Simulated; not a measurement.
Timings for InSi127C128: PBEsol and HSE06

The system is a supercell of composition InSi127C128. A run at the HSE06 level (256 atoms, 1×1×1 shifted k mesh) finished in 6.5 min, on one NVIDIA GB200 GPU and 8 threads of an Arm Neoverse V2. Every run below took under ten minutes.

Cell: 256 atoms, edges of 12.312, 10.663 and 20.152 Å, angles of 90°, 10.33 Å³ per atom. Single point with forces, populations and analysis of states, computed with an electronic-structure code. Settings: plane waves to 420 eV with PAW; a 1×1×1 shifted k mesh; spin-polarised; symmetry off. HSE06 took 6.5 min on one NVIDIA GB200 GPU and 8 threads of an Arm Neoverse V2. Result: largest force 0.402 eV/Å.

At one k point in this cell, the results of HSE06 may be off.

Starting cell: 256 atoms, edges of 12.312, 10.663 and 20.152 Å, angles of 90°, 10.33 Å³ per atom. Its atoms' positions may differ from those above. Relaxation of the atoms, computed with an electronic-structure code. Further output: populations. Settings: plane waves to 420 eV with PAW; a 1×1×1 shifted k mesh; spin-polarised; symmetry off. PBEsol took 18 s on one NVIDIA GB200 GPU and 8 threads of an Arm Neoverse V2. Result: gap 0.08 eV, net moment 0.97 μB.

The HSE06 run was launched with:
    dft run in.yaml --threads 8 --pin off --max-ram 118750MiB --runs-dir r --events-out ev --progress --plain --backend cuda --devices 0, --max-vram 170GiB

Times are wall-clock times, each measured once on a host shared with other jobs, which makes it rough. Other jobs may have used the GPU too. The times of the program are those of a development build of December 2026. With spin, its times can include a search for a lower state. Gaps lie between the cell's highest filled and lowest empty level on the k mesh. The results hold for the settings shown, and need not be converged.
